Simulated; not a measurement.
Timings for C10H14Cl2FeO4: PBE, MP2 and more

C10H14Cl2FeO4 has 31 atoms, and is taken here with a charge of −1 and with spin multiplicity 4, which need not be its ground state. A run at the MP2/def2-SVP level (333 basis functions) finished in 62 s, on 8 threads of an Arm Neoverse V2, building on an earlier run.

Neighbour distances include: Fe–Cl 2.30 Å, Fe–O 1.91 to 2.12 Å, C–O 1.26 to 1.28 Å, C–C 1.41 to 1.52 Å. Single points, run with an electronic-structure code. Settings: unrestricted; no search from other starts; started from an earlier run. Hardware for each run: 8 threads of an Arm Neoverse V2.

Method     Basis                      Energy (hartree)  Correlation energy (hartree)  Wall time  Notes
LDA        def2-TZVP (637 functions)  −2863.93521       –                             18 s       density fitting
PBE-D4     def2-TZVP (637 functions)  −2873.67694       –                             38 s       density fitting
r²SCAN-D4  def2-TZVP (637 functions)  −2874.63940       –                             83 s       density fitting
HF         STO-3G (120 functions)     −2835.90496       –                             16 s
PBE0-D4    def2-TZVP (637 functions)  −2873.75920       –                             2.4 min    density fitting
MP2        def2-SVP (333 functions)   −2869.56337       −2.65017                      62 s       29 frozen orbitals

No ratio to PBE-D4/def2-TZVP is drawn for r²SCAN-D4/def2-TZVP, PBE0-D4/def2-TZVP or MP2/def2-SVP, because of different settings or a start from an earlier run. ⟨S²⟩ of the unrestricted determinant reaches 4.63, against 3.75 for a pure spin state.

The MP2/def2-SVP run was launched with:
    dft run in.yaml --threads 8 --pin off --events-out ev --progress --plain --max-ram 19148MiB

Times are wall-clock times, each measured once on a shared host, where other jobs can slow it. The times of the program are those of a development build of December 2026. The results hold for the settings shown, and need not be converged.
